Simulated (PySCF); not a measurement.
# C3H5N2O at 2 levels of theory: results, times and hardware

C3H5N2O (SMILES N#CCC(N)[O-]) has 11 atoms, and is taken here with a charge of −1 and with spin multiplicity 1. An NMR calculation at the PBE0/pcSseg-1 level (127 basis functions) took 8.4 s in PySCF, on 1 thread of an Arm Neoverse V1. Every run below took under a minute.

Neighbour distances include: C–O 1.30 Å, C–N 1.16 to 1.50 Å, C–C 1.45 to 1.60 Å, N–H 1.02 Å. NMR calculation, computed with PySCF 2.14.0 (with in-house routines). Settings: pcSseg-1 (127 functions); density fitting. PBE0 took 8.4 s on 1 thread of an Arm Neoverse V1. Result: mean C shielding 97.1 ppm, mean H shielding 29.16 ppm, HOMO–LUMO gap 5.62 eV.

The geometry is the same as above. Single point, computed with PySCF 2.14.0 (with in-house routines). Settings: ma-def2-TZVP (240 functions); density fitting; continuum solvent, dichloromethane. ωB97X-D3(BJ) took 13 s on 1 thread of an Arm Neoverse V1. Result: energy −302.37037 hartree, HOMO–LUMO gap 8.98 eV.

Times are wall-clock times, each measured once on a host shared with other jobs, which makes it rough. The results hold for the settings shown, and need not be converged.
